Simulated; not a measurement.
# What PBE and CCSD(T) cost for BHIBr

BHIBr has 4 atoms, and is taken here as neutral and with spin multiplicity 1. A run at the CCSD(T)/def2-TZVPP level (143 basis functions) took 49 s, on 2 threads of an Arm Neoverse V1. Every run below took under a minute.

Neighbour distances: B–I 2.10 Å, B–Br 1.89 Å, B–H 1.19 Å. Single points, computed with an electronic-structure code. Settings: def2-TZVPP (143 functions); core potential. Each run used 2 threads of an Arm Neoverse V1.

| Method | Energy (hartree) | Correlation energy (hartree) | HOMO–LUMO gap (eV) | Wall time | Notes |
| --- | --- | --- | --- | --- | --- |
| PBE-D4 | −2896.93418 | – | – | 1.7 s |  |
| r²SCAN-D4 | −2897.45684 | – | – | 4.0 s |  |
| B3LYP-D4 | −2897.50558 | – | – | 2.5 s |  |
| PBE0-D4 | −2897.05479 | – | 5.61 | 2.5 s |  |
| ωB97M-V | −2897.19655 | – | – | 9.5 s |  |
| CCSD(T) | −2895.28409 | −0.88080 | – | 49 s | 14 frozen orbitals |

On like hardware and at like settings, r²SCAN-D4 took about 2.3 times as long as PBE-D4, ωB97M-V about 5.6 times and CCSD(T) about 29 times.

The CCSD(T) run was launched with `dft run in.yaml --threads 2 --pin off --events-out ev --progress --plain --max-ram 4352MiB`.

Each time is the wall time of a single run on a host shared with other jobs, which makes it rough. The times of the program are those of a development build of December 2026. Unless noted, its times include a search for a lower state from other starts. Results belong to these settings; their convergence is not shown here.
